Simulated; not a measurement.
# The cost of calculations on InSnSiH2F

InSnSiH2F has 6 atoms, and is taken here as neutral and with spin multiplicity 1. A run at the r²SCAN-D4/def2-SVP level (94 basis functions) finished in 3.6 s, on 1 thread of an Intel Xeon Platinum 8259CL (Cascade Lake).

Neighbour distances include: Sn–Si 2.40 Å, In–F 2.28 Å, Si–F 2.00 Å, Sn–H 1.97 Å. Single points, computed with an electronic-structure code. Each one ran with 1 thread of an Intel Xeon Platinum 8259CL (Cascade Lake).
- r²SCAN-D4 (def2-SVP, 94 functions; no search from other starts; core potential): 3.6 s; energy −794.89385 hartree, HOMO–LUMO gap 1.82 eV
- HF (STO-3G, 70 functions): 4.5 s; energy −12030.80637 hartree

No ratio is drawn from the two times, since the runs differ in settings.

The r²SCAN-D4/def2-SVP run was launched with `dft run input.yaml --threads 1 --pin off --max-ram 2610MiB --events-out events.jsonl --progress --plain --runs-dir runs`.

Times are wall-clock times, each measured once on a shared host, where other jobs can slow it. The times of the program are those of a development build of December 2026. Unless noted, its times include a search for a lower state from other starts. The results hold for the settings shown, and need not be converged.
